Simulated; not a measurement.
# Timings for C4H6B2O: r²SCAN, CCSD(T) and more

C4H6B2O (SMILES Bc1ccoc1B) has 13 atoms, and is taken here as neutral and with spin multiplicity 1. A run at the CCSD(T)/def2-SVP level (128 basis functions) took 28 s, on 2 threads of an Arm Neoverse V2. Every run below took under a minute.

Neighbour distances include: C–O 1.33 to 1.36 Å, C–C 1.37 to 1.43 Å, B–C 1.53 to 1.54 Å, C–H 1.09 Å. Single points, run with an electronic-structure code. Hardware for each run: 2 threads of an Arm Neoverse V2.

| Method | Basis | Energy (hartree) | Correlation energy (hartree) | Wall time | Notes |
| --- | --- | --- | --- | --- | --- |
| MP2 | def2-TZVPP (301 functions) | −280.30533 | −1.05479 | 13 s | 7 frozen orbitals |
| CCSD(T) | def2-SVP (128 functions) | −279.88321 | −0.94599 | 28 s | 7 frozen orbitals |

No ratio is drawn from the two times, since the runs differ in settings.

Another geometry was used too. Neighbour distances include: C–O 1.33 to 1.36 Å, C–C 1.36 to 1.42 Å, B–C 1.53 Å, C–H 1.07 Å. Single point, run with an electronic-structure code. Settings: def2-SVP (128 functions); no search from other starts. r²SCAN-D4 took 2.7 s on 2 threads of an Arm Neoverse V2. Result: energy −280.52733 hartree, HOMO–LUMO gap 3.37 eV.

The CCSD(T)/def2-SVP run was launched with `dft run input.yaml --threads 2 --pin off --max-ram 5220MiB --events-out events.jsonl --progress --plain --runs-dir runs`.

Each time is the wall time of a single run on a shared host, where other jobs can slow it. The times of the program are those of a development build of December 2026. Unless noted, its times include a search for a lower state from other starts. The results hold for the settings shown, and need not be converged.
